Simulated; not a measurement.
# How long does r²SCAN take for BN2H2?

BN2H2 (SMILES [BH]N=N) has 5 atoms, and is taken here as neutral and with spin multiplicity 2. A run at the r²SCAN-D4/def2-SVP level (52 basis functions) finished in 1.1 s, on 2 threads of an Arm Neoverse V2. Every run below took under ten seconds.

Neighbour distances: N–N 1.26 Å, B–N 1.26 Å, N–H 1.03 Å, B–H 1.14 Å. Single points, run with an electronic-structure code. Settings: unrestricted. Each run used 2 threads of an Arm Neoverse V2.
- r²SCAN-D4 (def2-SVP, 52 functions; no search from other starts): 1.1 s; energy −135.29681 hartree
- HF (STO-3G, 17 functions): 0.09 s; energy −132.93584 hartree

No cost ratio is given, since the runs differ in settings.

The r²SCAN-D4/def2-SVP run was launched with `dft run input.yaml --threads 2 --pin off --max-ram 4350MiB --events-out events.jsonl --progress --plain --runs-dir runs`.

Times are wall-clock times, each measured once on a shared host, where other jobs can slow it. The times of the program are those of a development build of December 2026. Unless noted, its times include a search for a lower state from other starts. The results hold for the settings shown, and need not be converged.
